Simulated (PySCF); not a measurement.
# Timings for C6H10N2: BP86, PBE0 and more

C6H10N2 (SMILES CNCC1CC1C#N) has 18 atoms, and is taken here as neutral and with spin multiplicity 1. An NMR calculation at the PBE0/def2-SVPD level (240 basis functions) needed 30 s in PySCF, on 1 thread of an Arm Neoverse V2. Every run below took under a minute.

Neighbour distances: C–N 1.15 to 1.45 Å, C–C 1.42 to 1.52 Å, N–H 1.02 Å, C–H 1.08 to 1.11 Å. NMR calculations, computed with PySCF 2.14.0 (with in-house routines). Settings: density fitting. Each one ran with 1 thread of an Arm Neoverse V2.
- BP86 (pcSseg-1, 186 functions; also field gradients and a triplet excitation): 33 s; mean C shielding 137.4 ppm, mean H shielding 29.80 ppm, HOMO–LUMO gap 4.73 eV
- B97-2 (def2-SVPD, 240 functions): 30 s; mean C shielding 154.0 ppm, mean H shielding 30.08 ppm, HOMO–LUMO gap 6.74 eV
- PBE0 (def2-SVPD, 240 functions): 30 s; mean C shielding 154.4 ppm, mean H shielding 29.95 ppm, HOMO–LUMO gap 7.01 eV

No ratio to BP86/pcSseg-1 is drawn for B97-2/def2-SVPD or PBE0/def2-SVPD, since the runs differ in settings.

Times are wall-clock times, each measured once on a shared host, where other jobs can slow it. The results hold for the settings shown, and need not be converged.
